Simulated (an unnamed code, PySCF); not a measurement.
# The cost of calculations on C6H5NO

C6H5NO (SMILES C#CC#CCC(N)=O) has 13 atoms, and is taken here as neutral and with spin multiplicity 1. A run at the CCSD(T)/def2-SVP level (137 basis functions) needed 68 s in the unnamed code, on 2 threads of an Arm Neoverse V1.

Neighbour distances include: C–O 1.22 Å, C–N 1.36 Å, C–C 1.23 to 1.56 Å, N–H 1.02 Å. Single points, computed with the unnamed code. Each run used 2 threads of an Arm Neoverse V1.

| Method | Basis | Energy (hartree) | Correlation energy (hartree) | Wall time | Notes |
| --- | --- | --- | --- | --- | --- |
| MP2 | def2-TZVPP (318 functions) | −360.82041 | −1.36277 | 21 s | 8 frozen orbitals |
| CCSD(T) | def2-SVP (137 functions) | −360.24483 | −1.19787 | 68 s | 8 frozen orbitals |

No ratio is drawn from the two times, since the runs differ in settings.

Another geometry was used too. Neighbour distances include: C–O 1.21 Å, C–N 1.35 Å, C–C 1.20 to 1.53 Å, N–H 1.01 Å. NMR calculation, run with PySCF 2.14.0 (with in-house routines). Settings: def2-SVP (137 functions); density fitting; WP04. Result: mean C shielding 115.0 ppm, mean H shielding 28.55 ppm, HOMO–LUMO gap 5.36 eV.

Neighbour distances include: C–O 1.21 Å, C–N 1.35 Å, C–C 1.20 to 1.53 Å, N–H 1.01 Å. Single point, run with the unnamed code. Settings: def2-SVP (137 functions); no search from other starts. r²SCAN-D4 took 3.3 s on 2 threads of an Arm Neoverse V1. Result: energy −361.03910 hartree, HOMO–LUMO gap 4.47 eV.

The CCSD(T)/def2-SVP run was launched with `dft run input.yaml --threads 2 --pin off --max-ram 5220MiB --events-out events.jsonl --progress --plain --runs-dir runs`.

Times are wall-clock times, each measured once on a host shared with other jobs, which makes it rough. The unnamed code was a development build of December 2026, and later builds may differ in speed. Unless noted, its times include a search for a lower state from other starts. The results hold for the settings shown, and need not be converged.
